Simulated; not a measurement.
# Timings for HgBr2: PBE, CCSD(T) and more

HgBr2 has 3 atoms, and is taken here with a charge of −1 and with spin multiplicity 4, which need not be its ground state. A run at the CCSD(T)/def2-SVPD level (117 basis functions) needed 37 s, on 4 threads of an Arm Neoverse V1, building on an earlier run.

Neighbour distances: Hg–Br 2.87 Å. Single points, computed with an electronic-structure code. Settings: unrestricted; no search from other starts; core potential; started from an earlier run. Hardware for each run: 4 threads of an Arm Neoverse V1.

| Method | Basis | Energy (hartree) | Correlation energy (hartree) | Wall time | Notes |
| --- | --- | --- | --- | --- | --- |
| PBE-D4 | def2-TZVPD (160 functions) | −5301.04214 | – | 10 s |  |
| revPBE-D4 | def2-TZVPD (160 functions) | −5301.42171 | – | 10 s |  |
| B97M-V | def2-TZVPD (160 functions) | −5300.83207 | – | 55 s |  |
| r²SCAN-D4 | def2-TZVPD (160 functions) | −5301.80978 | – | 28 s |  |
| PBE0-D4 | def2-TZVPD (160 functions) | −5301.16470 | – | 15 s |  |
| r²SCAN0-D4 | def2-TZVPD (160 functions) | −5301.73899 | – | 35 s |  |
| ωB97X-V | def2-TZVPD (160 functions) | −5301.23191 | – | 33 s |  |
| MP2 | def2-TZVPD (160 functions) | −5298.28630 | −0.95715 | 12 s | 18 frozen orbitals |
| RPA@PBE | def2-TZVPD (160 functions) | −5298.66111 | −1.43445 | 16 s | 18 frozen orbitals |
| CCSD(T) | def2-SVPD (117 functions) | −5297.50871 | −0.82173 | 37 s | 18 frozen orbitals |

No ratio to PBE-D4/def2-TZVPD is drawn for the higher levels, because of different settings or a start from an earlier run. The highest filled level lies above zero in at least one run, where the extra charge is then held only by the finite basis.

The CCSD(T)/def2-SVPD run was launched with `dft run in.yaml --threads 4 --pin off --events-out ev --progress --plain --max-ram 3916MiB`.

Each time is the wall time of a single run on a host shared with other jobs, which makes it rough. The times of the program are those of a development build of December 2026. The results hold for the settings shown, and need not be converged.
